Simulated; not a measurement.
# How long does CCSD(T) take for C4Si2?

C4Si2 has 6 atoms, and is taken here with a charge of +1 and with spin multiplicity 2. A run at the CCSD(T)/def2-TZVPP level (208 basis functions) finished in 3.3 min, on 4 threads of an Arm Neoverse V2, building on an earlier run. Every run below took under five minutes.

Neighbour distances: Si–Si 2.68 Å, Si–C 1.78 to 2.12 Å, C–C 1.31 to 1.33 Å. Single points, run with an electronic-structure code. Settings: unrestricted; no search from other starts; started from an earlier run. Each one ran with 4 threads of an Arm Neoverse V2.
- BLYP-D4 (def2-TZVP, 198 functions): 3.5 s; energy −730.92144 hartree
- PBE-D4 (def2-TZVP, 198 functions; also forces): 3.5 s; energy −730.45341 hartree
- r²SCAN-D4 (def2-TZVP, 198 functions): 8.0 s; energy −730.77354 hartree
- LC-ωPBE (def2-TZVP, 198 functions): 9.5 s; energy −730.53869 hartree
- PBE0-D4 (def2-TZVP, 198 functions): 5.5 s; energy −730.48669 hartree
- CCSD(T) (def2-TZVPP, 208 functions; 14 frozen orbitals): 3.3 min; energy −729.67382 hartree, correlation energy −0.80357 hartree

No ratio to PBE-D4/def2-TZVP is drawn for the higher levels, since the runs differ in settings. ⟨S²⟩ of the unrestricted determinant reaches 0.91, against 0.75 for a pure spin state.

The CCSD(T)/def2-TZVPP run was launched with `dft run in.yaml --threads 4 --pin off --events-out ev --progress --plain --max-ram 8704MiB`.

Each time is the wall time of a single run on a shared host, where other jobs can slow it. The times of the program are those of a development build of December 2026. The results hold for the settings shown, and need not be converged.
